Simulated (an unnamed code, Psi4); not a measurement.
# Sb2H4 at 7 levels of theory: results, times and hardware

Sb2H4 has 6 atoms, and is taken here with a charge of +1 and with spin multiplicity 2. A run at the CCSD(T)/def2-TZVPP level (156 basis functions) needed 2.3 min in the unnamed code, on 4 threads of an Arm Neoverse V2, building on an earlier run.

Neighbour distances: Sb–Sb 2.87 Å, Sb–H 1.72 Å. Single points, computed with the unnamed code. Settings: unrestricted; core potential. Each run used 4 threads of an Arm Neoverse V2.

| Method | Basis | Energy (hartree) | Correlation energy (hartree) | Wall time | Notes |
| --- | --- | --- | --- | --- | --- |
| PBE-D4 | def2-TZVP (124 functions) | −482.57933 | – | 1.3 s | no search from other starts; started from an earlier run |
| r²SCAN-D4 | def2-TZVP (124 functions) | −482.77546 | – | 3.2 s | no search from other starts; started from an earlier run |
| PBE0-D4 | def2-TZVP (124 functions) | −482.60105 | – | 1.9 s |  |
| CCSD(T) | def2-TZVPP (156 functions) | −481.26708 | −0.70939 | 2.3 min | 8 frozen orbitals; no search from other starts; started from an earlier run |

No ratio to PBE-D4/def2-TZVP is drawn for r²SCAN-D4/def2-TZVP, PBE0-D4/def2-TZVP or CCSD(T)/def2-TZVPP, because of different settings or a start from an earlier run.

Another geometry was used too. Neighbour distances: Sb–Sb 2.76 Å, Sb–H 1.70 Å. Single points, run with Psi4 1.11. Settings: def2-SVP (72 functions); unrestricted; core potential.

| Method | Energy (hartree) | Correlation energy (hartree) | Notes |
| --- | --- | --- | --- |
| ωB97M-V | −482.46565 | – |  |
| B2PLYP | −481.99449 | – | 8 frozen orbitals; density fitting for correlation |
| MP3 | −480.78639 | −0.25756 | 8 frozen orbitals |
| CCSD(T) | −480.80565 | −0.27683 | 8 frozen orbitals |

No ratio to ωB97M-V is drawn for B2PLYP, MP3 or CCSD(T), since the runs differ in hardware or settings.

The CCSD(T)/def2-TZVPP run was launched with `dft run in.yaml --threads 4 --pin off --events-out ev --progress --plain --max-ram 3916MiB`.

Each time is the wall time of a single run on a host shared with other jobs, which makes it rough. The unnamed code was a development build of December 2026, and later builds may differ in speed. Unless noted, its times include a search for a lower state from other starts. Results belong to these settings; their convergence is not shown here.
